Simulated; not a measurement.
How long does r²SCAN take for CH6BGeLi?

CH6BGeLi has 10 atoms, and is taken here as neutral and with spin multiplicity 1. A run at the r²SCAN-D4/def2-SVP level (99 basis functions) finished in 1.9 s, on 2 threads of an Arm Neoverse V1. Every run below took under ten seconds.

Neighbour distances include: Ge–C 2.11 Å, Li–Ge 2.39 Å, B–C 1.51 Å, Li–C 2.40 Å. Single points, computed with an electronic-structure code. Hardware for each run: 2 threads of an Arm Neoverse V1.

Method     Basis                    Energy (hartree)  Wall time  Notes
r²SCAN-D4  def2-SVP (99 functions)  −2150.69327       1.9 s      no search from other starts
HF         STO-3G (39 functions)    −2124.33672       0.20 s

No ratio is drawn from the two times, since the runs differ in settings.

The r²SCAN-D4/def2-SVP run was launched with:
    dft run input.yaml --threads 2 --pin off --max-ram 4350MiB --events-out events.jsonl --progress --plain --runs-dir runs

Times are wall-clock times, each measured once on a shared host, where other jobs can slow it. The times of the program are those of a development build of December 2026. Unless noted, its times include a search for a lower state from other starts. Results belong to these settings; their convergence is not shown here.
